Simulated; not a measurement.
# What PBE and HSE06 cost for CaSi11O23

The system is a supercell of composition CaSi11O23 with a charge of −1 per cell. A run at the HSE06 level (35 atoms, 1×1×1 shifted k mesh) took 58 s, on 8 threads of an Arm Neoverse V2, building on an earlier run. Every run below took under a minute.

Cell: 35 atoms, edges of 7.454, 7.454 and 10.042 Å, angles of 70.3°, 70.3° and 71.4°, 13.75 Å³ per atom. Single points with forces, run with an electronic-structure code. Settings: a 1×1×1 shifted k mesh; spin-polarised; total moment held. Each one ran with 8 threads of an Arm Neoverse V2.
- PBE (plane waves to 550 eV with PAW (an earlier set)): 8.7 s; gap 1.79 eV, largest force 0.020 eV/Å, net moment 1.00 μB
- r²SCAN (plane waves to 500 eV with PAW (an earlier set)): 13 s; gap 2.59 eV, largest force 0.567 eV/Å, net moment 1.00 μB
- HSE06 (plane waves to 420 eV with PAW (an earlier set); started from an earlier run; also populations, field gradients and analysis of states): 58 s; gap 3.24 eV, largest force 0.712 eV/Å, net moment 1.00 μB

No ratio to PBE is drawn for r²SCAN or HSE06, since the runs differ in settings.

The HSE06 run was launched with `dft run input.yaml --threads 8 --pin off --max-ram 19783MiB --backend cpu --events-out ev --progress --plain --runs-dir out`.

Times are wall-clock times, each measured once on a shared host, where other jobs can slow it. The program was a development build of December 2026, and later builds may differ in speed. With spin, its times can include a search for a lower state. Gaps lie between the cell's highest filled and lowest empty level on the k mesh. The 1×1×1 mesh is coarse, and a denser one would cost more. Results belong to these settings; their convergence is not shown here.
